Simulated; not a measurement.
# The cost of calculations on Ga12SO17

The system is a supercell of composition Ga12SO17 with a charge of −1 per cell. A run at the HSE06 level (30 atoms, 1×1×1 shifted k mesh) took 62 s, on 8 threads of an Intel Xeon Platinum 8488C (Sapphire Rapids), building on an earlier run. Every run below took under five minutes.

Cell: 30 atoms, edges of 9.250, 5.877 and 6.416 Å, angles of 103.3°, 103.9° and 90°, 10.96 Å³ per atom. Single points with forces, computed with an electronic-structure code. Settings: a 1×1×1 shifted k mesh; spin-polarised; total moment held. Each run used 8 threads of an Intel Xeon Platinum 8488C (Sapphire Rapids).

| Method | Basis | Gap (eV) | Largest force (eV/Å) | Net moment (μB) | Wall time | Notes |
| --- | --- | --- | --- | --- | --- | --- |
| LDA | PAW (an earlier set), 420 eV | 0.08 | 0.440 | 1.00 | 3.7 s |  |
| PBE | PAW (an earlier set), 550 eV | 0.11 | 0.009 | 1.00 | 5.0 s |  |
| r²SCAN | PAW (an earlier set), 500 eV | 0.17 | 0.336 | 1.00 | 8.9 s |  |
| HSE06 | PAW (an earlier set), 420 eV | 0.66 | 0.418 | 1.00 | 62 s | started from an earlier run; also populations, field gradients and analysis of states |

No ratio to PBE is drawn for r²SCAN or HSE06, since the runs differ in settings. From LDA to HSE06 the gap goes from 0.08 to 0.66 eV. At one k point in this cell, the results of HSE06 may be off.

The HSE06 run was launched with `dft run input.yaml --threads 8 --pin off --max-ram 18841MiB --backend cpu --events-out ev --progress --plain --runs-dir out`.

Times are wall-clock times, each measured once on a host shared with other jobs, which makes it rough. The program was a development build of December 2026, and later builds may differ in speed. With spin, its times can include a search for a lower state. Gaps lie between the cell's highest filled and lowest empty level on the k mesh. The 1×1×1 mesh is coarse, and a denser one would cost more. Results belong to these settings; their convergence is not shown here.
